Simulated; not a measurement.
# The cost of calculations on ZrBr3

The system is a crystal of composition ZrBr3. A relaxation of cell and atoms at the r²SCAN level (8 atoms, 6×6×6 k mesh) needed 2.1 min, on 1 thread of a virtual AMD Turin (Zen 5). Every run below took under ten minutes.

Starting cell: 8 atoms, space group P6_3/mcm, edges of 6.951, 6.951 and 6.224 Å, angles of 90°, 90° and 120°, 32.55 Å³ per atom. Relaxations of cell and atoms, run with an electronic-structure code. Settings: a 6×6×6 k mesh; no spin polarisation.

| Method | Basis | Relaxed volume (Å³/atom) | Gap (eV) | Wall time | Hardware | Notes |
| --- | --- | --- | --- | --- | --- | --- |
| PBE | PAW, 420 eV | 38.54 | none | 5.6 min | 1 thread, Intel Xeon at 2.5 GHz (Skylake/Cascade Lake) |  |
| r²SCAN | PAW, 500 eV | 33.04 | none | 2.1 min | 1 thread, virtual AMD Turin (Zen 5) | also fields on a grid |

No ratio is drawn from the two times, since the runs differ in hardware and settings.

The r²SCAN run was launched with `dft run input.yaml --threads 1 --pin off --max-ram 3072MiB --backend cpu --events-out ev --progress --plain --runs-dir out`.

Times are wall-clock times, each measured once on a host shared with other jobs, which makes it rough. The program was a development build of December 2026, and later builds may differ in speed. The results hold for the settings shown, and need not be converged.
